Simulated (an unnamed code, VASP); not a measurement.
# How long does G₀W₀@LDA take for LaCuTe2?

The system is a crystal of composition LaCuTe2. A run at the G₀W₀@LDA level (4 atoms, 2×2×2 k mesh) needed 8.1 min in VASP, with 1 MPI rank on an Intel Xeon Platinum 8375C (Ice Lake).

Cell: 4 atoms, space group R-3m, edges of 7.227 Å, angles of 36.1°, 29.27 Å³ per atom. Single points, run with VASP 6.6.1. Settings: no spin polarisation.

| Method | Basis | k mesh | Gap (eV) | Pressure (GPa) | Largest force (eV/Å) | Wall time | Hardware | Notes |
| --- | --- | --- | --- | --- | --- | --- | --- | --- |
| PBE | PAW (Cu, La, Te), 600 eV | 4×4×4 | 0.79 | 0.2 | 0.085 | 3.2 min | 1 MPI rank, Intel Xeon | also forces and stress |
| r²SCAN | PAW (Cu, La, Te), 660 eV | 2×2×2 | 1.09 | 0.6 | 0.333 | 9.7 min | 1 MPI rank, AMD EPYC (Zen 3) | also forces and stress |
| HSE06 | PAW (Cu, La, Te), 520 eV | 4×4×4 | 1.34 | −0.1 | 0.092 | 59 min | 4 MPI ranks, Intel Xeon Platinum 8488C (Sapphire Rapids) | also forces and stress |
| PBE0 | PAW (Cu, La, Te), 520 eV | 4×4×4 | 1.99 | −0.2 | 0.096 | 62 min | 4 MPI ranks, Intel Xeon Platinum 8488C (Sapphire Rapids) | also forces and stress |
| G₀W₀@LDA | PAW (Cu_GW, La_GW, Te_GW), 500 eV | 2×2×2 | 0.62 | – | – | 8.1 min | 1 MPI rank, Intel Xeon Platinum 8375C (Ice Lake) | 323 bands; screening to 60 eV; PRECFOCK = Fast |
| G₀W₀@r²SCAN | PAW (Cu_GW, La_GW, Te_GW), 500 eV | 2×2×2 | 1.00 | – | – | 14 min | 1 MPI rank, Intel Xeon | 84 bands; screening to 200 eV; PRECFOCK = Fast |

No ratio to PBE is drawn for the higher levels, since the runs differ in hardware or settings. The 0.62 eV of G₀W₀@LDA is a quasiparticle gap; its starting point has 0.81 eV. The times of r²SCAN, HSE06 and PBE0 include a first step with PBE, which took 2.5 min, 49 s and 49 s. Of the 14 min for G₀W₀@r²SCAN, the GW step itself took 3.3 min.

Starting cell: 4 atoms, space group R-3m, edges of 7.200 Å, angles of 36.3°, 29.27 Å³ per atom. Relaxations of cell and atoms, run with the unnamed code. Settings: a 6×6×6 k mesh; no spin polarisation. Each one ran with 2 threads of an Arm Neoverse V1.

| Method | Basis | Relaxed volume (Å³/atom) | Gap (eV) |
| --- | --- | --- | --- |
| LDA | PAW, 420 eV | 26.85 | 0.55 |
| r²SCAN | PAW, 500 eV | 29.27 | 1.02 |

Each step of the G₀W₀@LDA run was launched with `mpirun -np 1 vasp_std > vasp.out`.

Each time is the wall time of a single run on a shared host, where other jobs can slow it. The unnamed code was a development build of December 2026. Gaps are read on the k mesh, which can miss the band edges. The 2×2×2 mesh is coarse, and a denser one would cost more. Results belong to these settings; their convergence is not shown here.
